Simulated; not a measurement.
# Be3O3: results and run times by method

Be3O3 has 6 atoms, and is taken here with a charge of −1 and with spin multiplicity 2. A run at the PBE0-D4/def2-TZVPD level (186 basis functions) finished in 2.9 s, on 4 threads of an Intel Xeon Platinum 8488C (Sapphire Rapids), building on an earlier run.

Neighbour distances: Be–O 1.47 Å, Be–Be 2.23 Å. Single points, computed with an electronic-structure code. Settings: def2-TZVPD (186 functions); unrestricted; no search from other starts; started from an earlier run. Each run used 4 threads of an Intel Xeon Platinum 8488C (Sapphire Rapids).
- PBE-D4: 1.9 s; energy −270.02645 hartree
- r²SCAN-D4: 3.0 s; energy −270.21106 hartree
- PBE0-D4: 2.9 s; energy −270.02331 hartree

No ratio to PBE-D4 is drawn for r²SCAN-D4 or PBE0-D4, because of a start from an earlier run. The highest filled level lies above zero in at least one run, where the extra charge is then held only by the finite basis.

The PBE0-D4 run was launched with `dft run in.yaml --threads 4 --pin off --events-out ev --progress --plain --max-ram 3916MiB`.

Times are wall-clock times, each measured once on a host shared with other jobs, which makes it rough. The program was a development build of December 2026, and later builds may differ in speed. Results belong to these settings; their convergence is not shown here.
